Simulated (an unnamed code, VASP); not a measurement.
# What r²SCAN cost for SnF4

The system is a periodic cell of composition SnF4. A relaxation of cell and atoms at the r²SCAN+rVV10 level (10 atoms, 4×6×4 k mesh) took 2.2 min in the unnamed code, on 2 threads of an AMD EPYC 7R13 (Zen 3).

Starting cell: 10 atoms, edges of 5.188, 4.961 and 5.851 Å, angles of 90°, 90.4° and 90°, 15.06 Å³ per atom. Relaxation of cell and atoms, run with the unnamed code. Settings: plane waves to 500 eV with PAW; a 4×6×4 k mesh; no spin polarisation. r²SCAN+rVV10 took 2.2 min on 2 threads of an AMD EPYC 7R13 (Zen 3). Result: relaxed volume 13.15 Å³/atom, gap 4.46 eV.

The cell is the same as at the start above. Single point with forces, stress and fields on a grid, computed with VASP 6.6.1. Settings: plane waves to 600 eV with PAW (F, Sn_d); a 6×6×4 k mesh; no spin polarisation; PBEsol. Result: gap 3.64 eV, pressure 0.5 GPa, largest force 0.195 eV/Å.

The r²SCAN+rVV10 run was launched with `dft run input.yaml --threads 2 --pin off --max-ram 20275MiB --backend cpu --events-out ev --progress --plain --runs-dir out`.

Each time is the wall time of a single run on a shared host, where other jobs can slow it. The unnamed code was a development build of December 2026, and later builds may differ in speed. Gaps are read on the k mesh, which can miss the band edges. The results hold for the settings shown, and need not be converged.
